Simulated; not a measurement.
# Mg3NiSe4 at 2 levels of theory: results, times and hardware

The system is a crystal of composition Mg3NiSe4. A run at the r²SCAN level (8 atoms, 6×6×10 k mesh) needed 13 min, on 1 thread of an Intel Xeon at 2.7 GHz.

Cell: 8 atoms, space group Cmmm, edges of 6.629, 6.629 and 3.825 Å, angles of 90°, 90° and 109.5°, 19.80 Å³ per atom. Single points with forces, stress, bands on a path, DOS, Bader charges and populations, run with an electronic-structure code. Settings: a 6×6×10 k mesh; spin-polarised. Each one ran with 1 thread of an Intel Xeon at 2.7 GHz.
- PBE (plane waves to 420 eV with PAW; started from an earlier run): 6.3 min; no gap, pressure 0.0 GPa, largest force 0.007 eV/Å, net moment 1.84 μB
- r²SCAN (plane waves to 500 eV with PAW; also fields on a grid): 13 min; gap 0.64 eV, pressure −0.9 GPa, largest force 0.223 eV/Å, net moment 2.00 μB

No cost ratio is given, since the runs differ in settings.

The r²SCAN run was launched with `dft run input.yaml --threads 1 --pin off --max-ram 2560MiB --backend cpu --events-out ev --progress --plain --runs-dir out`.

Each time is the wall time of a single run on a host shared with other jobs, which makes it rough. The times of the program are those of a development build of December 2026. With spin, its times can include a search for a lower state. Gaps are read on the k mesh, which can miss the band edges. Some runs may not have reached the lowest state. The results hold for the settings shown, and need not be converged.
